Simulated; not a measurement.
# How long does HSE06 take for Cu17Ga16Se31?

The system is a supercell of composition Cu17Ga16Se31 with a charge of −1 per cell. A run at the HSE06 level (64 atoms, 1×1×1 shifted k mesh) finished in 49 s, on one NVIDIA GB200 GPU and 8 threads of an Arm Neoverse V2.

Cell: 64 atoms, edges of 11.140, 11.140 and 11.071 Å, angles of 90°, 21.47 Å³ per atom. Single point with forces, populations and analysis of states, computed with an electronic-structure code. Settings: plane waves to 420 eV with PAW; a 1×1×1 shifted k mesh; no spin polarisation; symmetry off. HSE06 took 49 s on one NVIDIA GB200 GPU and 8 threads of an Arm Neoverse V2. Result: gap 1.71 eV, largest force 0.494 eV/Å.

Starting cell: 64 atoms, edges of 11.140, 11.140 and 11.071 Å, angles of 90°, 21.47 Å³ per atom. Its atoms' positions may differ from those above. Relaxation of the atoms, computed with an electronic-structure code. Further output: populations. Settings: plane waves to 420 eV with PAW; a 1×1×1 shifted k mesh; no spin polarisation; symmetry off. PBEsol took 8.6 s on one NVIDIA GB200 GPU and 8 threads of an Arm Neoverse V2. Result: gap 0.99 eV.

The HSE06 run was launched with `dft run in.yaml --threads 8 --pin off --max-ram 118750MiB --runs-dir r --events-out ev --progress --plain --backend cuda --devices 0, --max-vram 170GiB`.

Times are wall-clock times, each measured once on a shared host, where other jobs can slow it. Other jobs may have used the GPU too. The times of the program are those of a development build of December 2026. Gaps lie between the cell's highest filled and lowest empty level on the k mesh. Results belong to these settings; their convergence is not shown here.
